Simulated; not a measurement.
# Ga47N48: results and run times by method

The system is a supercell of composition Ga47N48 with a charge of +1 per cell. A run at the HSE06 level (95 atoms, 1×1×1 shifted k mesh) took 71 s, on one NVIDIA GB300 GPU and 8 threads of an Arm Neoverse V2. Every run below took under five minutes.

Cell: 95 atoms, edges of 9.548, 11.025 and 10.371 Å, angles of 90°, 11.49 Å³ per atom. Single point with forces, populations and analysis of states, run with an electronic-structure code. Settings: plane waves to 420 eV with PAW; a 1×1×1 shifted k mesh; no spin polarisation; symmetry off. HSE06 took 71 s on one NVIDIA GB300 GPU and 8 threads of an Arm Neoverse V2. Result: gap 0.36 eV, largest force 0.398 eV/Å.

At one k point in this cell, the results of HSE06 may be off.

Starting cell: 95 atoms, edges of 9.548, 11.025 and 10.371 Å, angles of 90°, 11.49 Å³ per atom. Its atoms' positions may differ from those above. Relaxation of the atoms, computed with an electronic-structure code. Further output: populations. Settings: plane waves to 420 eV with PAW; a 1×1×1 shifted k mesh; no spin polarisation; symmetry off. PBEsol took 11 s on one NVIDIA GB300 GPU and 8 threads of an Arm Neoverse V2. Result: gap 0.10 eV.

Each time is the wall time of a single run on a host shared with other jobs, which makes it rough. Other jobs may have used the GPU too. The program was a development build of December 2026, and later builds may differ in speed. Gaps lie between the cell's highest filled and lowest empty level on the k mesh. Results belong to these settings; their convergence is not shown here.
